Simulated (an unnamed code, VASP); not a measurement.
# Na2PtCl6: results and run times by method

The system is a crystal of composition Na2PtCl6. A relaxation of the atoms at the r²SCAN level (9 atoms, 5×5×5 k mesh) finished in 67 s in the unnamed code, on 2 threads of an Arm Neoverse V1, building on an earlier run.

Starting cell: 9 atoms, space group Fm-3m, edges of 6.562 Å, angles of 60°, 22.20 Å³ per atom. Relaxation of the atoms, computed with the unnamed code. Further output: DOS, Bader charges, populations and fields on a grid. Settings: plane waves to 500 eV with PAW; a 5×5×5 k mesh; no spin polarisation; started from an earlier run. r²SCAN took 67 s on 2 threads of an Arm Neoverse V1. Result: gap 1.94 eV.

Another cell: 9 atoms, space group Fm-3m, edges of 6.744 Å, angles of 60°, 24.10 Å³ per atom. Single point with forces, stress and fields on a grid, computed with VASP 6.6.1. Settings: plane waves to 520 eV with PAW (Cl, Na_pv, Pt); a 3×3×3 k mesh; no spin polarisation; PBE. Result: gap 2.51 eV, pressure 5.6 GPa, largest force 1.621 eV/Å.

The forces show that the atoms are well away from equilibrium.

The r²SCAN run was launched with `dft run input.yaml --threads 2 --pin off --max-ram 3584MiB --backend cpu --events-out ev --progress --plain --runs-dir out`.

Each time is the wall time of a single run on a host shared with other jobs, which makes it rough. The times of the unnamed code are those of a development build of December 2026. Gaps are read on the k mesh, which can miss the band edges. The results hold for the settings shown, and need not be converged.
